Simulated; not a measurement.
# Timings for CH4InO: HF and r²SCAN

CH4InO has 7 atoms, and is taken here with a charge of −1 and with spin multiplicity 1. A run at the r²SCAN-D4/def2-SVPD level (107 basis functions) needed 1.5 s, on 2 threads of an Arm Neoverse V2. Every run below took under ten seconds.

Neighbour distances include: In–O 2.55 Å, In–C 2.39 Å, C–O 1.51 Å, O–H 0.97 Å. No bond of normal length joins CH3InO and H, which come within 2.25 Å. Single points, computed with an electronic-structure code. Each one ran with 2 threads of an Arm Neoverse V2.
- r²SCAN-D4 (def2-SVPD, 107 functions; no search from other starts; core potential): 1.5 s; energy −305.75327 hartree
- HF (STO-3G, 41 functions): 0.26 s; energy −5796.12721 hartree

No ratio is drawn from the two times, since the runs differ in settings.

The r²SCAN-D4/def2-SVPD run was launched with `dft run input.yaml --threads 2 --pin off --max-ram 4350MiB --events-out events.jsonl --progress --plain --runs-dir runs`.

Each time is the wall time of a single run on a host shared with other jobs, which makes it rough. The program was a development build of December 2026, and later builds may differ in speed. Unless noted, its times include a search for a lower state from other starts. The results hold for the settings shown, and need not be converged.
